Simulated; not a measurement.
# What HF and r²SCAN cost for CH2MgOS

CH2MgOS has 6 atoms, and is taken here as neutral and with spin multiplicity 1. A run at the r²SCAN-D4/def2-SVP level (74 basis functions) finished in 1.9 s, on 2 threads of an Intel Xeon at 2.5 GHz (Skylake/Cascade Lake). Every run below took under ten seconds.

Neighbour distances include: C–S 1.53 Å, Mg–O 2.23 Å, Mg–C 2.43 Å, C–O 1.16 Å. Single points, computed with an electronic-structure code. Each one ran with 2 threads of an Intel Xeon at 2.5 GHz (Skylake/Cascade Lake).
- r²SCAN-D4 (def2-SVP, 74 functions; no search from other starts): 1.9 s; energy −712.37039 hartree, HOMO–LUMO gap 2.67 eV
- HF (STO-3G, 30 functions): 0.30 s; energy −702.61413 hartree

No ratio is drawn from the two times, since the runs differ in settings.

The r²SCAN-D4/def2-SVP run was launched with `dft run input.yaml --threads 2 --pin off --max-ram 4350MiB --events-out events.jsonl --progress --plain --runs-dir runs`.

Each time is the wall time of a single run on a shared host, where other jobs can slow it. The program was a development build of December 2026, and later builds may differ in speed. Unless noted, its times include a search for a lower state from other starts. The results hold for the settings shown, and need not be converged.
